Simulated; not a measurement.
Timings for C2H4F: PBE0, CCSD(T) and more

C2H4F (SMILES C[CH-]F) has 7 atoms, and is taken here with a charge of −1 and with spin multiplicity 3, which need not be its ground state. A run at the CCSD(T)/def2-SVPD level (95 basis functions) took 62 s, on 1 thread of an Intel Xeon at 2.5 GHz (Skylake/Cascade Lake). Every run below took under five minutes.

Neighbour distances: C–F 1.39 Å, C–C 1.48 Å, C–H 1.09 to 1.12 Å. Single points, computed with an electronic-structure code. Settings: unrestricted. Hardware for each run: 1 thread of an Intel Xeon at 2.5 GHz (Skylake/Cascade Lake).

Method   Basis                        Energy (hartree)  Correlation energy (hartree)  Wall time  Notes
PBE0     def2-TZVPD (150 functions)   −178.22294        –                             40 s       also forces
MP2      def2-TZVPPD (182 functions)  −178.03614        −0.58503                      57 s       3 frozen orbitals
CCSD(T)  def2-SVPD (95 functions)     −177.75180        −0.53008                      62 s       3 frozen orbitals

No ratio to PBE0/def2-TZVPD is drawn for MP2/def2-TZVPPD or CCSD(T)/def2-SVPD, since the runs differ in settings. The highest filled level lies above zero in at least one run, where the extra charge is then held only by the finite basis.

The CCSD(T)/def2-SVPD run was launched with:
    dft run input.yaml --threads 1 --pin off --max-ram 2610MiB --events-out events.jsonl --progress --plain --runs-dir runs

Times are wall-clock times, each measured once on a shared host, where other jobs can slow it. The program was a development build of December 2026, and later builds may differ in speed. Unless noted, its times include a search for a lower state from other starts. Results belong to these settings; their convergence is not shown here.
